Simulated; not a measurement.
# Mo36CH4S at 3 levels of theory: results, times and hardware

The system is a slab of composition Mo36CH4S. A run at the r²SCAN level (42 atoms, 4×4×1 k mesh) needed 10 s, on one NVIDIA H100 GPU and 4 threads of an AMD EPYC 7R13 (Zen 3).

Cell: 42 atoms, edges of 9.450, 8.184 and 23.182 Å, angles of 90°, 90° and 54.7°. Single points with forces, run with an electronic-structure code. Settings: a 4×4×1 k mesh; no spin polarisation. Each one ran with one NVIDIA H100 GPU and 4 threads of an AMD EPYC 7R13 (Zen 3).

| Method | Basis | Gap (eV) | Largest force (eV/Å) | Wall time |
| --- | --- | --- | --- | --- |
| PBE | PAW, 420 eV | none | 0.801 | 7.3 s |
| revPBE-D3(BJ) | PAW, 420 eV | none | 0.765 | 10 s |
| r²SCAN | PAW, 500 eV | none | 0.840 | 10 s |

No ratio to PBE is drawn for r²SCAN, since the runs differ in settings. The forces show that the atoms are well away from equilibrium.

Each time is the wall time of a single run on a shared host, where other jobs can slow it. Other jobs may have used the GPU too. The times of the program are those of a development build of December 2026. Results belong to these settings; their convergence is not shown here.
